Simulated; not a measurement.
How long does PBE0 take for SnH2Cl?

SnH2Cl has 4 atoms, and is taken here as neutral and with spin multiplicity 2. A run at the PBE0-D4/def2-TZVP level (99 basis functions) took 4.1 s, on 1 thread of an Arm Neoverse V1. Every run below took under ten seconds.

Neighbour distances: Sn–Cl 2.33 Å, Sn–H 1.72 Å. No bond of normal length joins SnHCl and H, which come within 2.33 Å. Single point with forces, run with an electronic-structure code. Settings: def2-TZVP (99 functions); unrestricted; core potential. PBE0-D4 took 4.1 s on 1 thread of an Arm Neoverse V1. Result: energy −675.53096 hartree, dipole 2.21 D.

Another geometry was used too. Neighbour distances: Sn–Cl 2.13 Å, Sn–H 1.71 Å. No bond of normal length joins SnHCl and H, which come within 2.26 Å. Single point with forces, run with an electronic-structure code. Settings: def2-TZVP (99 functions); unrestricted; core potential. HF took 2.8 s on 1 thread of an Arm Neoverse V2. Result: energy −673.98623 hartree, dipole 1.48 D.

The PBE0-D4 run was launched with:
    dft run input.yaml --threads 1 --pin off --max-ram 2560MiB --backend cpu --events-out ev --progress --plain --runs-dir out

Times are wall-clock times, each measured once on a host shared with other jobs, which makes it rough. The program was a development build of December 2026, and later builds may differ in speed. Unless noted, its times include a search for a lower state from other starts. The results hold for the settings shown, and need not be converged.
